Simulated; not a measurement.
# Al9Sb8Cl3 at 2 levels of theory: results, times and hardware

Al9Sb8Cl3 has 20 atoms, and is taken here as neutral and with spin multiplicity 3, which need not be its ground state. A run at the PBE0-D4/def2-SVP level (424 basis functions) finished in 15 s, on one NVIDIA H100 GPU and 2 threads of an AMD EPYC 7R13 (Zen 3). Every run below took under a minute.

Neighbour distances: Sb–Sb 3.16 Å, Al–Sb 2.58 to 2.99 Å, Al–Cl 2.12 to 2.45 Å, Al–Al 2.67 to 2.98 Å. Single points, run with an electronic-structure code. Settings: def2-SVP (424 functions); unrestricted; no search from other starts; density fitting; core potential. Each one ran with one NVIDIA H100 GPU and 2 threads of an AMD EPYC 7R13 (Zen 3).

| Method | Energy (hartree) | Wall time | Notes |
| --- | --- | --- | --- |
| PBE-D4 | −5482.52543 | 5.0 s | started from an earlier run |
| PBE0-D4 | −5482.91901 | 15 s |  |

No ratio is drawn from the two times, since the runs differ in settings.

The PBE0-D4 run was launched with `dft run in.yaml --threads 2 --pin off --events-out ev --progress --plain --max-ram 31744MiB --backend cuda --devices 0, --max-vram 18GiB`.

Times are wall-clock times, each measured once on a shared host, where other jobs can slow it. Other jobs may have used the GPU too. The times of the program are those of a development build of December 2026. Results belong to these settings; their convergence is not shown here.
